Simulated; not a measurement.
CH4BClN: results and run times by method

CH4BClN has 8 atoms, and is taken here as neutral and with spin multiplicity 2. A run at the CCSD(T)/def2-SVP level (80 basis functions) finished in 25 s, on 1 thread of an Arm Neoverse N1.

Neighbour distances include: B–Cl 1.76 Å, C–N 1.44 Å, B–N 1.38 Å, N–H 1.02 Å. Single points, run with an electronic-structure code. Settings: def2-SVP (80 functions); unrestricted. Each one ran with 1 thread of an Arm Neoverse N1.

Method   Energy (hartree)  Correlation energy (hartree)  Wall time  Notes
PBE      −579.73754        –                             4.8 s
r²SCAN   −579.99110        –                             10 s
HF       −578.62251        –                             1.6 s
B3LYP    −580.10868        –                             6.6 s
ωB97M-V  −580.00545        –                             25 s
MP2      −579.12869        −0.50617                      1.8 s      8 frozen orbitals
CCSD(T)  −579.18604        −0.56353                      25 s       8 frozen orbitals

No ratio to PBE is drawn for the higher levels, because of different settings or searches for a lower state. MP2 gives 90 % of the correlation energy of CCSD(T).

The CCSD(T) run was launched with:
    dft run run.yaml --threads 1 --pin off --max-ram 3480MiB --events-out events.jsonl --progress --plain --runs-dir runs

Times are wall-clock times, each measured once on a shared host, where other jobs can slow it. The program was a development build of December 2026, and later builds may differ in speed. Unless noted, its times include a search for a lower state from other starts. Results belong to these settings; their convergence is not shown here.
